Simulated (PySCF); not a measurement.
# C2H3Br: results and run times by method

C2H3Br (SMILES C[C]=[Br+]) has 6 atoms, and is taken here with a charge of +1 and with spin multiplicity 2. A run at the ωB97X-D3(BJ)/def2-TZVP level (128 basis functions) finished in 5.7 s in PySCF, on 1 thread of an Arm Neoverse V2.

Neighbour distances: C–Br 1.73 Å, C–C 1.42 Å, C–H 1.10 to 1.11 Å. Single points, run with PySCF 2.14.0 (with in-house routines). Settings: unrestricted; density fitting. Each one ran with 1 thread of an Arm Neoverse V2.
- OPBE (def2-SVP, 75 functions): 3.0 s; energy −2652.10998 hartree
- ωB97X-D3(BJ) (def2-TZVP, 128 functions): 5.7 s; energy −2651.73027 hartree

No cost ratio is given, since the runs differ in settings.

Times are wall-clock times, each measured once on a shared host, where other jobs can slow it. Results belong to these settings; their convergence is not shown here.
